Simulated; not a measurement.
# Timings for SiH3SF3: PBE, CCSD(T) and more

SiH3SF3 has 8 atoms, and is taken here as neutral and with spin multiplicity 1. A run at the CCSD(T)/def2-TZVPP level (219 basis functions) needed 87 s, on 4 threads of an Arm Neoverse V2. Every run below took under five minutes.

Neighbour distances: Si–F 1.57 Å, S–H 1.34 Å, Si–H 1.46 Å. No bond of normal length joins SiHF3 and H2S, which come within 3.02 Å. The geometry need not be a minimum. Single points, computed with an electronic-structure code. Each run used 4 threads of an Arm Neoverse V2.

| Method | Basis | Energy (hartree) | Correlation energy (hartree) | HOMO–LUMO gap (eV) | Wall time | Notes |
| --- | --- | --- | --- | --- | --- | --- |
| LDA | def2-TZVPP (219 functions) | −984.92552 | – | – | 0.75 s |  |
| PBE-D4 | def2-TZVPP (219 functions) | −988.77323 | – | – | 1.2 s |  |
| B97M-V | def2-TZVPP (219 functions) | −989.09979 | – | – | 5.5 s |  |
| r²SCAN-D4 | def2-TZVPP (219 functions) | −989.21019 | – | – | 2.7 s |  |
| HF | STO-3G (36 functions) | −974.66847 | – | – | 0.10 s |  |
| B3LYP-D4 | def2-TZVPP (219 functions) | −989.43474 | – | – | 1.8 s |  |
| PBE0-D4 | def2-TZVPP (219 functions) | −988.83600 | – | 8.14 | 1.9 s |  |
| ωB97M-V | def2-TZVPP (219 functions) | −989.26774 | – | – | 5.5 s |  |
| PBE-QIDH | def2-TZVPP (219 functions) | −988.63631 | – | – | 3.4 s | 13 frozen orbitals |
| MP2 | def2-QZVPP (401 functions) | −988.10015 | −1.15689 | – | 10 s | 13 frozen orbitals |
| RPA@PBE | def2-TZVPP (219 functions) | −988.48848 | −1.64896 | – | 3.0 s | 13 frozen orbitals |
| CCSD(T) | def2-TZVPP (219 functions) | −988.02746 | −1.12034 | – | 87 s | 13 frozen orbitals |

At the same numerical settings on the same kind of machine, PBE-QIDH/def2-TZVPP took about 2.7 times as long as PBE-D4/def2-TZVPP, RPA@PBE/def2-TZVPP about 2.4 times and CCSD(T)/def2-TZVPP about 69 times. No ratio to PBE-D4/def2-TZVPP is drawn for MP2/def2-QZVPP, since the runs differ in settings.

The CCSD(T)/def2-TZVPP run was launched with `dft run in.yaml --threads 4 --pin off --events-out ev --progress --plain --max-ram 9574MiB`.

Times are wall-clock times, each measured once on a shared host, where other jobs can slow it. The program was a development build of December 2026, and later builds may differ in speed. Unless noted, its times include a search for a lower state from other starts. Results belong to these settings; their convergence is not shown here.
